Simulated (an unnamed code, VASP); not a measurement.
# The cost of calculations on CuAl

The system is a crystal of composition CuAl. A run at the B3LYP level (2 atoms, 5×5×5 k mesh) needed 9.9 s in the unnamed code, on one NVIDIA H100 GPU and 2 threads of an AMD EPYC 7R13 (Zen 3).

Cell: 2 atoms, space group F-43m, edges of 3.192 Å, angles of 60°, 11.49 Å³ per atom. Single points with forces and stress, run with the unnamed code. Settings: no spin polarisation.

| Method | Basis | k mesh | Gap (eV) | Pressure (GPa) | Wall time | Hardware | Notes |
| --- | --- | --- | --- | --- | --- | --- | --- |
| PBE | PAW, 420 eV | 10×10×10 | none | 114.6 | 2.3 s | 2 threads, Arm Neoverse V2 | also bands on a path |
| RPBE | PAW, 420 eV | 10×10×10 | none | 119.0 | 2.3 s | 2 threads, Arm Neoverse V2 | also bands on a path |
| r²SCAN | PAW, 500 eV | 10×10×10 | none | 111.3 | 4.2 s | 2 threads, Arm Neoverse V2 | also bands on a path and fields on a grid |
| HF | PAW, 420 eV | 5×5×5 | none | 120.8 | 18 s | 2 threads, Intel Xeon Platinum 8259CL (Cascade Lake) |  |
| B3LYP | PAW, 420 eV | 5×5×5 | none | 116.0 | 9.9 s | 1 × NVIDIA H100 + 2 threads, AMD EPYC 7R13 (Zen 3) | also fields on a grid |
| HSE06 | PAW, 420 eV | 5×5×5 | none | 111.0 | 24 s | 1 × NVIDIA H100 + 2 threads, AMD EPYC 7R13 (Zen 3) | also bands on a path |
| PBE0 | PAW, 420 eV | 5×5×5 | none | 110.8 | 6.2 s | 2 threads, Arm Neoverse V2 |  |

No ratio to PBE is drawn for the higher levels, since the runs differ in hardware or settings.

The cell is the same as above. Single points, run with VASP 6.6.1. Settings: no spin polarisation.

| Method | Basis | k mesh | Gap (eV) | Pressure (GPa) | Hardware | Notes |
| --- | --- | --- | --- | --- | --- | --- |
| PBE | PAW (Al, Cu), 520 eV | 10×10×10 | none | 114.4 | 1 MPI rank, Intel Xeon 6975P-C (Granite Rapids) | also fields on a grid |
| r²SCAN | PAW (Al, Cu), 660 eV | 10×10×10 | none | 111.0 | 1 MPI rank, Intel Xeon |  |
| HF | PAW (Al, Cu), 520 eV | 5×5×5 | none | 118.7 | 1 MPI rank, Intel Xeon | also fields on a grid |
| HSE06 | PAW (Al, Cu), 520 eV | 5×5×5 | none | 111.0 | 1 MPI rank, Intel Xeon | also fields on a grid |

The starting cell is the same as above. Relaxation of cell and atoms, run with the unnamed code. Settings: plane waves to 420 eV with PAW; a 5×5×5 k mesh; no spin polarisation. HSE06 took 1.7 min on one NVIDIA H100 GPU and 2 threads of an AMD EPYC 7R13 (Zen 3). Result: relaxed volume 21.39 Å³/atom, no gap.

Each step of the HSE06 (VASP) run was launched with `mpirun -np 1 vasp_std > vasp.out`.

Times are wall-clock times, each measured once on a host shared with other jobs, which makes it rough. Other jobs may have used the GPU too. The unnamed code was a development build of December 2026, and later builds may differ in speed. The 5×5×5 mesh is coarse, and a denser one would cost more. Results belong to these settings; their convergence is not shown here.
